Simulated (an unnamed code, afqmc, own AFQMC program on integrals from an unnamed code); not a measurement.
CH4ClOSn at 8 levels of theory: results, times and hardware

CH4ClOSn has 8 atoms, and is taken here as neutral and with spin multiplicity 2. A run at the CCSD(T)/def2-QZVPP level (386 basis functions) needed 99 s in the unnamed code, on one NVIDIA H100 GPU and 1 thread of an AMD EPYC 7R13 (Zen 3).

Neighbour distances include: Sn–Cl 2.38 Å, Sn–O 1.99 Å, C–O 1.40 Å, Sn–H 1.75 Å. Single points, computed with the unnamed code. Settings: unrestricted; core potential. Each one ran with one NVIDIA H100 GPU and 1 thread of an AMD EPYC 7R13 (Zen 3).

Method   Basis                       Energy (hartree)  Correlation energy (hartree)  Wall time  Notes
PBE      def2-TZVP (173 functions)   −789.99248        –                             5.5 s
r²SCAN   def2-TZVP (173 functions)   −790.30781        –                             5.5 s
B3LYP    def2-TZVP (173 functions)   −790.40982        –                             5.5 s
PBE0     def2-TZVP (173 functions)   −790.03880        –                             7.0 s
ωB97M-V  def2-TZVP (173 functions)   −790.19382        –                             13 s
B2PLYP   def2-TZVP (173 functions)   −789.81660        –                             9.5 s      16 frozen orbitals
CCSD(T)  def2-TZVPP (210 functions)  −788.75482        −0.75949                      15 s       16 frozen orbitals
CCSD(T)  def2-QZVPP (386 functions)  −788.83149        −0.81506                      99 s       16 frozen orbitals

No ratio to PBE/def2-TZVP is drawn for the higher levels, because of different settings or searches for a lower state.

The geometry is the same as above. Single point, run with afqmc (an in-house AFQMC program). Settings: def2-SVP (92 functions); unrestricted; 25 correlated electrons; integrals made beforehand; AFQMC/CISD (phaseless, with the CISD trial state; statistical error 0.28 millihartree). Result: energy −788.27455 hartree.

The CCSD(T)/def2-QZVPP run was launched with:
    dft run in.yaml --threads 1 --pin off --events-out ev --progress --plain --max-ram 16896MiB --backend cuda --devices 0, --max-vram 18GiB

Each time is the wall time of a single run on a shared host, where other jobs can slow it. Other jobs may have used the GPU too. The times of the unnamed code are those of a development build of December 2026. Unless noted, its times include a search for a lower state from other starts. Results belong to these settings; their convergence is not shown here.
